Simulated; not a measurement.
# Timings for Ga5N4H16: PBE, PBE0 and more

Ga5N4H16 has 25 atoms, and is taken here as neutral and with spin multiplicity 2. A run at the PBE0-D4/def2-TZVP level (460 basis functions) finished in 7.5 s, on one NVIDIA H100 GPU and 2 threads of an AMD EPYC 7R13 (Zen 3). Every run below took under a minute.

Neighbour distances: Ga–N 1.96 to 2.02 Å, Ga–H 1.58 to 1.59 Å, N–H 1.02 to 1.03 Å. Single points, computed with an electronic-structure code. Settings: def2-TZVP (460 functions); unrestricted; no search from other starts; density fitting. Each run used one NVIDIA H100 GPU and 2 threads of an AMD EPYC 7R13 (Zen 3).

| Method | Energy (hartree) | Wall time | Notes |
| --- | --- | --- | --- |
| PBE-D4 | −9851.36987 | 4.9 s | started from an earlier run |
| PBE0-D4 | −9851.57466 | 7.5 s |  |
| ωB97M-V | −9852.42539 | 16 s | started from an earlier run |

No ratio to PBE-D4 is drawn for PBE0-D4 or ωB97M-V, because of different settings or a start from an earlier run.

The starting geometry is the same as above. Geometry optimisation, run with an electronic-structure code. Settings: def2-SVP (296 functions); unrestricted; no search from other starts. r²SCAN-D4 took 46 s on one NVIDIA H100 GPU and 2 threads of an AMD EPYC 7R13 (Zen 3). Result: energy −9851.47153 hartree, dipole 0.15 D.

The PBE0-D4/def2-TZVP run was launched with `dft run in.yaml --threads 2 --pin off --events-out ev --progress --plain --max-ram 22528MiB --backend cuda --devices 0, --max-vram 18GiB`.

Each time is the wall time of a single run on a shared host, where other jobs can slow it. Other jobs may have used the GPU too. The times of the program are those of a development build of December 2026. The results hold for the settings shown, and need not be converged.
